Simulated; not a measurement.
# C4H9O2 at 7 levels of theory: results, times and hardware

C4H9O2 (SMILES CC(C)OC=[OH+]) has 15 atoms, and is taken here with a charge of +1 and with spin multiplicity 1. A run at the B2PLYP/def2-TZVPP level finished in 22 s, on 4 threads of an Intel Xeon at 2.5 GHz (Skylake/Cascade Lake). Every run below took under a minute.

Neighbour distances: C–O 1.24 to 1.54 Å, C–C 1.50 Å, O–H 0.97 Å, C–H 1.09 Å. Single points, computed with an electronic-structure code. Settings: def2-TZVPP. Each one ran with 4 threads of an Intel Xeon at 2.5 GHz (Skylake/Cascade Lake).

| Method | Energy (hartree) | Wall time | Notes |
| --- | --- | --- | --- |
| LDA | −305.59043 | 4.6 s |  |
| PBE-D4 | −307.78245 | 6.9 s |  |
| r²SCAN-D4 | −307.98063 | 11 s |  |
| B3LYP-D4 | −308.16927 | 9.3 s |  |
| PBE0-D4 | −307.80226 | 8.6 s |  |
| ωB97M-V | −308.01801 | 20 s |  |
| B2PLYP | −307.90225 | 22 s | 6 frozen orbitals |

At the same numerical settings on the same kind of machine, r²SCAN-D4 took about 1.6 times as long as PBE-D4, ωB97M-V about 2.9 times and B2PLYP about 3.3 times.

The B2PLYP run was launched with `dft run input.yaml --threads 4 --pin off --max-ram 10240MiB --backend cpu --events-out ev --progress --plain --runs-dir out`.

Times are wall-clock times, each measured once on a host shared with other jobs, which makes it rough. The times of the program are those of a development build of December 2026. Unless noted, its times include a search for a lower state from other starts. Results belong to these settings; their convergence is not shown here.
